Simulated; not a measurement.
# Timings for CH3GaLi: HF and r²SCAN

CH3GaLi (SMILES [Li]1[CH3]->[Ga]1) has 6 atoms, and is taken here as neutral and with spin multiplicity 2. A run at the r²SCAN-D4/def2-SVP level (70 basis functions) needed 6.6 s, on 1 thread of an Intel Xeon at 2.5 GHz (Skylake/Cascade Lake).

Neighbour distances: Ga–C 2.16 Å, Li–Ga 2.65 Å, Li–C 2.45 Å, C–H 1.10 to 1.11 Å. Single points, run with an electronic-structure code. Settings: unrestricted. Each run used 1 thread of an Intel Xeon at 2.5 GHz (Skylake/Cascade Lake).
- r²SCAN-D4 (def2-SVP, 70 functions; no search from other starts): 6.6 s; energy −1971.91683 hartree
- HF (STO-3G, 31 functions): 17 s; energy −1947.43859 hartree

No cost ratio is given, since the runs differ in settings. ⟨S²⟩ of the unrestricted determinant reaches 1.78, against 0.75 for a pure spin state.

The r²SCAN-D4/def2-SVP run was launched with `dft run input.yaml --threads 1 --pin off --max-ram 2610MiB --events-out events.jsonl --progress --plain --runs-dir runs`.

Each time is the wall time of a single run on a shared host, where other jobs can slow it. The program was a development build of December 2026, and later builds may differ in speed. Unless noted, its times include a search for a lower state from other starts. The results hold for the settings shown, and need not be converged.
